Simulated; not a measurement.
# GaGeNH3F: results and run times by method

GaGeNH3F has 7 atoms, and is taken here as neutral and with spin multiplicity 1. A run at the CCSD(T)/def2-SVP level (107 basis functions) needed 7.2 s, on 2 threads of an Intel Xeon 6975P-C (Granite Rapids). Every run below took under ten seconds.

Neighbour distances include: Ga–Ge 2.95 Å, Ge–F 1.92 Å, Ga–F 2.04 Å, Ge–N 1.78 Å. Single points, computed with an electronic-structure code. Each run used 2 threads of an Intel Xeon 6975P-C (Granite Rapids).
- PBE0 (def2-TZVPD, 212 functions; also forces): 5.1 s; energy −4157.71905 hartree, HOMO–LUMO gap 5.64 eV, dipole 2.64 D
- MP2 (def2-TZVPP, 200 functions; 20 frozen orbitals): 3.6 s; energy −4155.31745 hartree, correlation energy −0.92939 hartree
- CCSD(T) (def2-SVP, 107 functions; 20 frozen orbitals): 7.2 s; energy −4154.49702 hartree, correlation energy −0.81539 hartree

No ratio to PBE0/def2-TZVPD is drawn for MP2/def2-TZVPP or CCSD(T)/def2-SVP, since the runs differ in settings.

Another geometry was used too. Neighbour distances include: Ga–Ge 2.96 Å, Ge–F 2.13 Å, Ga–F 2.01 Å, Ge–N 1.74 Å. Single point, computed with an electronic-structure code. Settings: def2-SVP (107 functions); no search from other starts. r²SCAN-D4 took 1.0 s on 2 threads of an Intel Xeon 6975P-C (Granite Rapids). Result: energy −4157.60753 hartree, HOMO–LUMO gap 4.02 eV.

The CCSD(T)/def2-SVP run was launched with `dft run input.yaml --threads 2 --pin off --max-ram 4350MiB --events-out events.jsonl --progress --plain --runs-dir runs`.

Each time is the wall time of a single run on a shared host, where other jobs can slow it. The times of the program are those of a development build of December 2026. Unless noted, its times include a search for a lower state from other starts. The results hold for the settings shown, and need not be converged.
